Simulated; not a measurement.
CH7B2ClSi: results and run times by method

CH7B2ClSi (SMILES CB(Cl)B[SiH3]) has 12 atoms, and is taken here as neutral and with spin multiplicity 1. A run at the CCSD(T)/def2-TZVPP level (275 basis functions) finished in 92 s, on 4 threads of an Intel Xeon Platinum 8488C (Sapphire Rapids).

Neighbour distances include: B–Cl 1.78 Å, B–Si 2.01 Å, B–C 1.55 Å, B–B 1.65 Å. Single points, run with an electronic-structure code. Hardware for each run: 4 threads of an Intel Xeon Platinum 8488C (Sapphire Rapids).

Method     Basis                       Energy (hartree)  Correlation energy (hartree)  HOMO–LUMO gap (eV)  Dipole (D)  Wall time  Notes
PBE-D4     def2-TZVPP (275 functions)  −841.28276        –                             3.29                1.27        2.0 s      also forces
r²SCAN-D4  def2-TZVPP (275 functions)  −841.64822        –                             3.83                1.37        3.3 s      also forces
B3LYP-D4   def2-TZVPP (275 functions)  −841.83483        –                             5.14                1.34        4.1 s      also forces
PBE0-D4    def2-TZVPP (275 functions)  −841.37372        –                             5.49                –           2.6 s
ωB97X-V    def2-TZVPP (275 functions)  −841.63135        –                             10.05               –           6.5 s
B2PLYP     def2-TZVPP (275 functions)  −841.41653        –                             –                   –           4.6 s      13 frozen orbitals
MP2        def2-QZVPP (521 functions)  −840.57082        −0.73650                      –                   –           20 s       13 frozen orbitals
CCSD(T)    def2-TZVPP (275 functions)  −840.59584        −0.78708                      –                   –           92 s       13 frozen orbitals

At the same numerical settings on the same kind of machine, r²SCAN-D4/def2-TZVPP took about 1.6 times as long as PBE-D4/def2-TZVPP, and B3LYP-D4/def2-TZVPP about 2.0 times. No ratio to PBE-D4/def2-TZVPP is drawn for the other higher levels, since the runs differ in settings.

The CCSD(T)/def2-TZVPP run was launched with:
    dft run in.yaml --threads 4 --pin off --events-out ev --progress --plain --max-ram 10444MiB

Times are wall-clock times, each measured once on a shared host, where other jobs can slow it. The times of the program are those of a development build of December 2026. Unless noted, its times include a search for a lower state from other starts. Results belong to these settings; their convergence is not shown here.
